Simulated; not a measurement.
# BN3H7F at 2 levels of theory: results, times and hardware

BN3H7F has 12 atoms, and is taken here as neutral and with spin multiplicity 1. A geometry optimisation at the r²SCAN/6-31G* level (89 basis functions) needed 32 s, on 2 threads of an Arm Neoverse V1. Every run below took under a minute.

Neighbour distances at the start: B–F 1.34 Å, B–N 1.42 Å, N–H 1.01 to 1.04 Å. No bond of normal length joins BN2H4F and NH3, which come within 2.12 Å. Geometry optimisation, run with an electronic-structure code. Settings: 6-31G* (89 functions). r²SCAN took 32 s on 2 threads of an Arm Neoverse V1. Result: energy −293.12867 hartree, dipole 2.24 D.

Neighbour distances at the start: B–F 1.35 Å, B–N 1.43 Å, N–H 1.02 to 1.04 Å. No bond of normal length joins BN2H4F and NH3, which come within 2.12 Å. Geometry optimisation, computed with an electronic-structure code. Settings: def2-SVP (105 functions). BLYP-D4 took 15 s on 2 threads of an Arm Neoverse V2. Result: energy −293.01036 hartree, dipole 3.16 D.

The r²SCAN/6-31G* run was launched with `dft run input.yaml --threads 2 --pin off --max-ram 3072MiB --backend cpu --events-out ev --progress --plain --runs-dir out`.

Each time is the wall time of a single run on a shared host, where other jobs can slow it. The times of the program are those of a development build of December 2026. Unless noted, its times include a search for a lower state from other starts. Results belong to these settings; their convergence is not shown here.
